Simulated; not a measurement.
Si2PH7S at 2 levels of theory: results, times and hardware

Si2PH7S (SMILES P[SiH2][SiH2]S) has 11 atoms, and is taken here as neutral and with spin multiplicity 1. A run at the r²SCAN-D4/def2-SVP level (107 basis functions) finished in 2.2 s, on 2 threads of an Arm Neoverse V2. Every run below took under ten seconds.

Neighbour distances include: Si–S 2.16 Å, Si–P 2.24 Å, Si–Si 2.31 Å, S–H 1.32 Å. Single points, run with an electronic-structure code. Each run used 2 threads of an Arm Neoverse V2.

Method     Basis                     Energy (hartree)  HOMO–LUMO gap (eV)  Wall time  Notes
r²SCAN-D4  def2-SVP (107 functions)  −1322.23463       5.02                2.2 s      no search from other starts
HF         STO-3G (43 functions)     −1305.40728       –                   0.18 s

No cost ratio is given, since the runs differ in settings.

The r²SCAN-D4/def2-SVP run was launched with:
    dft run input.yaml --threads 2 --pin off --max-ram 4350MiB --events-out events.jsonl --progress --plain --runs-dir runs

Times are wall-clock times, each measured once on a shared host, where other jobs can slow it. The times of the program are those of a development build of December 2026. Unless noted, its times include a search for a lower state from other starts. Results belong to these settings; their convergence is not shown here.
